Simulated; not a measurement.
# The cost of calculations on CH4ClGaGe

CH4ClGaGe has 8 atoms, and is taken here as neutral and with spin multiplicity 1. A run at the r²SCAN-D4/def2-SVP level (116 basis functions) needed 2.4 s, on 2 threads of an Arm Neoverse V2. Every run below took under ten seconds.

Neighbour distances: Ge–Cl 2.41 Å, Ga–Cl 2.36 Å, Ge–C 2.04 Å, C–H 1.09 Å. No bond of normal length joins CH3ClGaGe and H, which come within 1.91 Å. Single points, run with an electronic-structure code. Each one ran with 2 threads of an Arm Neoverse V2.
- r²SCAN-D4 (def2-SVP, 116 functions; no search from other starts): 2.4 s; energy −4501.85674 hartree, HOMO–LUMO gap 3.18 eV
- HF (STO-3G, 54 functions): 2.2 s; energy −4446.89111 hartree

No ratio is drawn from the two times, since the runs differ in settings.

The r²SCAN-D4/def2-SVP run was launched with `dft run input.yaml --threads 2 --pin off --max-ram 4350MiB --events-out events.jsonl --progress --plain --runs-dir runs`.

Each time is the wall time of a single run on a shared host, where other jobs can slow it. The times of the program are those of a development build of December 2026. Unless noted, its times include a search for a lower state from other starts. The results hold for the settings shown, and need not be converged.
